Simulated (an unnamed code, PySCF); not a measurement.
C4H7F3S at 3 levels of theory: results, times and hardware

C4H7F3S (SMILES CCCSC(F)(F)F) has 15 atoms, and is taken here as neutral and with spin multiplicity 1. An NMR calculation at the PBE0/pcSseg-1 level (178 basis functions) finished in 15 s in PySCF, on 1 thread of an Intel Xeon 6975P-C (Granite Rapids).

Neighbour distances: C–S 1.82 to 1.83 Å, C–F 1.33 to 1.34 Å, C–C 1.52 Å, C–H 1.09 Å. NMR calculations, computed with PySCF 2.14.0 (with in-house routines). Settings: pcSseg-1 (178 functions); density fitting. Hardware for each run: 1 thread of an Intel Xeon 6975P-C (Granite Rapids).

Method   Mean C shielding (ppm)  Mean H shielding (ppm)  HOMO–LUMO gap (eV)  Wall time  Notes
HCTH407  124.4                   29.86                   5.45                23 s       also field gradients
PBE0     129.7                   29.83                   7.83                15 s       continuum solvent, water

No ratio is drawn from the two times, since the runs differ in settings.

Another geometry was used too. Neighbour distances: C–S 1.82 to 1.84 Å, C–F 1.33 to 1.34 Å, C–C 1.52 Å, C–H 1.09 Å. Single point, computed with the unnamed code. Settings: def2-SVP (151 functions); no search from other starts; r²SCAN-D4 on 4 threads of an Arm Neoverse V1. Result: energy −853.65165 hartree.

The r²SCAN-D4/def2-SVP run was launched with:
    dft run input.yaml --threads 4 --pin off --max-ram 7830MiB --events-out events.jsonl --progress --plain --runs-dir runs

Each time is the wall time of a single run on a host shared with other jobs, which makes it rough. Results belong to these settings; their convergence is not shown here.
